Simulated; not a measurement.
# C2HAlSi at 2 levels of theory: results, times and hardware

C2HAlSi (SMILES [Al][C]1=[Si]=C1) has 5 atoms, and is taken here as neutral and with spin multiplicity 3, which need not be its ground state. A run at the PBE0/def2-TZVPD level (169 basis functions) needed 27 s, on 1 thread of an Intel Xeon at 2.5 GHz (Skylake/Cascade Lake). Every run below took under a minute.

Neighbour distances: Si–C 1.84 to 1.97 Å, Al–C 1.96 Å, C–C 1.33 Å, C–H 1.09 Å. Single point, computed with an electronic-structure code. Settings: def2-TZVPD (169 functions); unrestricted. PBE0 took 27 s on 1 thread of an Intel Xeon at 2.5 GHz (Skylake/Cascade Lake). Result: energy −608.27095 hartree.

Another geometry was used too. Neighbour distances: Si–C 1.86 to 1.98 Å, Al–C 1.95 Å, C–C 1.35 Å, C–H 1.08 Å. Single point, computed with an electronic-structure code. Settings: def2-SVP (69 functions); unrestricted; no search from other starts. r²SCAN-D4 took 7.8 s on 1 thread of an Intel Xeon at 2.5 GHz (Skylake/Cascade Lake). Result: energy −608.24330 hartree.

The PBE0/def2-TZVPD run was launched with `dft run input.yaml --threads 1 --pin off --max-ram 2610MiB --events-out events.jsonl --progress --plain --runs-dir runs`.

Times are wall-clock times, each measured once on a host shared with other jobs, which makes it rough. The times of the program are those of a development build of December 2026. Unless noted, its times include a search for a lower state from other starts. Results belong to these settings; their convergence is not shown here.
